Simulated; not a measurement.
# The cost of calculations on Ga63O96

The system is a supercell of composition Ga63O96 with a charge of +1 per cell. A run at the HSE06 level (159 atoms, 1×1×1 shifted k mesh) took 6.9 min, on one NVIDIA GB200 GPU and 8 threads of an Arm Neoverse V2. Every run below took under ten minutes.

Cell: 159 atoms, edges of 12.277, 12.189 and 11.621 Å, angles of 90°, 103.7° and 90°, 10.63 Å³ per atom. Single point with forces, populations and analysis of states, computed with an electronic-structure code. Settings: plane waves to 420 eV with PAW; a 1×1×1 shifted k mesh; spin-polarised; symmetry off; total moment held. HSE06 took 6.9 min on one NVIDIA GB200 GPU and 8 threads of an Arm Neoverse V2. Result: gap 0.52 eV, largest force 1.856 eV/Å, net moment 2.00 μB.

The forces show that the atoms are well away from equilibrium.

Starting cell: 159 atoms, edges of 12.277, 12.189 and 11.621 Å, angles of 90°, 103.7° and 90°, 10.63 Å³ per atom. Its atoms' positions may differ from those above. Relaxation of the atoms, run with an electronic-structure code. Further output: populations. Settings: plane waves to 420 eV with PAW; a 1×1×1 shifted k mesh; spin-polarised; symmetry off. PBEsol took 24 s on one NVIDIA GB200 GPU and 8 threads of an Arm Neoverse V2. Result: gap 0.03 eV, net moment 3.99 μB.

The HSE06 run was launched with `dft run in.yaml --threads 8 --pin off --max-ram 118750MiB --runs-dir r --events-out ev --progress --plain --backend cuda --devices 0, --max-vram 170GiB`.

Each time is the wall time of a single run on a host shared with other jobs, which makes it rough. Other jobs may have used the GPU too. The program was a development build of December 2026, and later builds may differ in speed. With spin, its times can include a search for a lower state. Gaps lie between the cell's highest filled and lowest empty level on the k mesh. Some runs may not have reached the lowest state. Results belong to these settings; their convergence is not shown here.
